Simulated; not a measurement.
# AlSi2H2Te at 4 levels of theory: results, times and hardware

AlSi2H2Te (SMILES [AlH]1[SiH]=[Si][Te]1) has 6 atoms, and is taken here as neutral and with spin multiplicity 2. A run at the CCSD(T)/def2-SVP level (90 basis functions) finished in 21 s, on 2 threads of an Arm Neoverse V2. Every run below took under a minute.

Neighbour distances include: Si–Te 2.60 Å, Al–Te 2.59 Å, Si–Si 2.34 Å, Al–Si 2.38 Å. Single points, run with an electronic-structure code. Settings: unrestricted; core potential. Each run used 2 threads of an Arm Neoverse V2.
- PBE0 (def2-TZVPD, 206 functions; also forces): 29 s; energy −1090.31682 hartree, dipole 1.54 D
- MP2 (def2-TZVPP, 204 functions; 19 frozen orbitals): 26 s; energy −1088.69222 hartree, correlation energy −0.72474 hartree
- CCSD(T) (def2-SVP, 90 functions; 19 frozen orbitals): 21 s; energy −1088.06690 hartree, correlation energy −0.39453 hartree

No ratio to PBE0/def2-TZVPD is drawn for MP2/def2-TZVPP or CCSD(T)/def2-SVP, since the runs differ in settings. ⟨S²⟩ of the unrestricted determinant reaches 0.97, against 0.75 for a pure spin state.

Another geometry was used too. Neighbour distances include: Si–Te 2.66 Å, Al–Te 2.50 Å, Si–Si 2.32 Å, Al–Si 2.40 Å. Single point, computed with an electronic-structure code. Settings: def2-SVP (90 functions); unrestricted; no search from other starts; core potential. r²SCAN-D4 took 7.5 s on 2 threads of an Arm Neoverse V2. Result: energy −1090.38539 hartree.

The CCSD(T)/def2-SVP run was launched with `dft run input.yaml --threads 2 --pin off --max-ram 4350MiB --events-out events.jsonl --progress --plain --runs-dir runs`.

Each time is the wall time of a single run on a host shared with other jobs, which makes it rough. The program was a development build of December 2026, and later builds may differ in speed. Unless noted, its times include a search for a lower state from other starts. The results hold for the settings shown, and need not be converged.
